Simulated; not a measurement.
# The cost of calculations on Ca2Mg30O32

The system is a supercell of composition Ca2Mg30O32. A run at the HSE06 level (64 atoms, 1×1×1 shifted k mesh) finished in 3.2 min, on 7 threads of an Arm Neoverse V2. Every run below took under five minutes.

Cell: 64 atoms, edges of 8.429 Å, angles of 90°, 9.36 Å³ per atom. Single point with forces, populations and analysis of states, run with an electronic-structure code. Settings: plane waves to 420 eV with PAW; a 1×1×1 shifted k mesh; no spin polarisation; symmetry off. HSE06 took 3.2 min on 7 threads of an Arm Neoverse V2. Result: gap 7.68 eV, largest force 0.083 eV/Å.

Starting cell: 64 atoms, edges of 8.429 Å, angles of 90°, 9.36 Å³ per atom. Its atoms' positions may differ from those above. Relaxation of the atoms, computed with an electronic-structure code. Further output: populations. Settings: plane waves to 420 eV with PAW; a 1×1×1 shifted k mesh; no spin polarisation; symmetry off. PBEsol took 23 s on 7 threads of an Arm Neoverse V2. Result: gap 5.69 eV.

The HSE06 run was launched with `dft run in.yaml --threads 7 --pin off --max-ram 13300MiB --runs-dir r --events-out ev --progress --plain`.

Times are wall-clock times, each measured once on a shared host, where other jobs can slow it. The program was a development build of December 2026, and later builds may differ in speed. Gaps lie between the cell's highest filled and lowest empty level on the k mesh. The 1×1×1 mesh is coarse, and a denser one would cost more. The results hold for the settings shown, and need not be converged.
